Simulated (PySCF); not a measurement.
# CH8GaOSi2: results and run times by method

CH8GaOSi2 (SMILES [SiH3]C[SiH]=[O+][GaH2]) has 13 atoms, and is taken here with a charge of +1 and with spin multiplicity 1. A run at the PBE0-D3(BJ)/def2-TZVP level (232 basis functions) finished in 24 s in PySCF, on 1 thread of an Arm Neoverse N1. Every run below took under a minute.

Neighbour distances include: Ga–O 1.88 Å, Si–O 1.57 Å, Si–C 1.87 to 1.97 Å, Ga–H 1.54 Å. Single points, run with PySCF 2.14.0 (with in-house routines). Settings: density fitting. Hardware for each run: 1 thread of an Arm Neoverse N1.
- B3LYP-D3(BJ) (cc-pVDZ, 131 functions): 12 s; energy −2621.83227 hartree, HOMO–LUMO gap 5.45 eV
- PBE0-D3(BJ) (def2-TZVP, 232 functions): 24 s; energy −2621.20959 hartree, HOMO–LUMO gap 5.89 eV

No ratio is drawn from the two times, since the runs differ in settings.

Times are wall-clock times, each measured once on a host shared with other jobs, which makes it rough. Results belong to these settings; their convergence is not shown here.
